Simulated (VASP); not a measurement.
# Timings for Sn5Si: PBE and r²SCAN

The system is a crystal of composition Sn5Si. A run at the r²SCAN level (6 atoms, 8×8×8 k mesh) needed 23 min in VASP, with 1 MPI rank on an Intel Xeon.

Cell: 6 atoms, space group I-4m2, edges of 6.285 Å, angles of 125.6°, 125.6° and 80.5°, 26.38 Å³ per atom. Single points with forces and stress, run with VASP 6.6.1. Settings: an 8×8×8 k mesh; no spin polarisation. Each run used 1 MPI rank on an Intel Xeon.

| Method | Basis | Gap (eV) | Pressure (GPa) | Largest force (eV/Å) | Wall time |
| --- | --- | --- | --- | --- | --- |
| PBE | PAW (Si, Sn_d), 500 eV | none | −0.1 | 0.001 | 4.9 min |
| r²SCAN | PAW (Si, Sn_d), 550 eV | none | −1.5 | 0.018 | 23 min |

No ratio is drawn from the two times, since the runs differ in settings. The time of r²SCAN includes a first step with PBE, which took 4.9 min.

Each step of the r²SCAN run was launched with `mpirun -np 1 vasp_std > vasp.out`.

Times are wall-clock times, each measured once on a shared host, where other jobs can slow it. The results hold for the settings shown, and need not be converged.
